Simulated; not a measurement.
Timings for C2H6ClGaGeO2: PBE, CCSD(T) and more

C2H6ClGaGeO2 has 13 atoms, and is taken here with a charge of +1 and with spin multiplicity 2. A run at the CCSD(T)/def2-TZVPP level (346 basis functions) finished in 5.1 min, on one NVIDIA H100 GPU and 2 threads of an AMD EPYC 7R13 (Zen 3). Every run below took under ten minutes.

Neighbour distances include: Ge–Cl 2.17 Å, Ge–O 1.78 Å, Ga–O 1.79 Å, Ge–C 1.93 Å. Single points, computed with an electronic-structure code. Settings: unrestricted. Each one ran with one NVIDIA H100 GPU and 2 threads of an AMD EPYC 7R13 (Zen 3).

Method     Basis                       Energy (hartree)  Correlation energy (hartree)  Wall time  Notes
PBE-D4     def2-TZVPP (346 functions)  −4691.15566       –                             15 s
r²SCAN-D4  def2-TZVPP (346 functions)  −4692.03490       –                             18 s
B3LYP-D4   def2-TZVPP (346 functions)  −4692.31790       –                             19 s
PBE0-D4    def2-TZVPP (346 functions)  −4691.27611       –                             17 s
ωB97M-V    def2-TZVPP (346 functions)  −4691.85421       –                             16 s
B2PLYP     def2-TZVPP (346 functions)  −4691.14179       –                             11 s       27 frozen orbitals
MP2        def2-QZVPP (656 functions)  −4689.05288       −1.99414                      36 s       27 frozen orbitals
CCSD(T)    def2-TZVPP (346 functions)  −4688.47517       −1.52224                      5.1 min    27 frozen orbitals

No ratio to PBE-D4/def2-TZVPP is drawn for the higher levels, because of different settings or searches for a lower state.

The CCSD(T)/def2-TZVPP run was launched with:
    dft run in.yaml --threads 2 --pin off --events-out ev --progress --plain --max-ram 22528MiB --backend cuda --devices 0, --max-vram 18GiB

Times are wall-clock times, each measured once on a shared host, where other jobs can slow it. Other jobs may have used the GPU too. The times of the program are those of a development build of December 2026. Unless noted, its times include a search for a lower state from other starts. The results hold for the settings shown, and need not be converged.
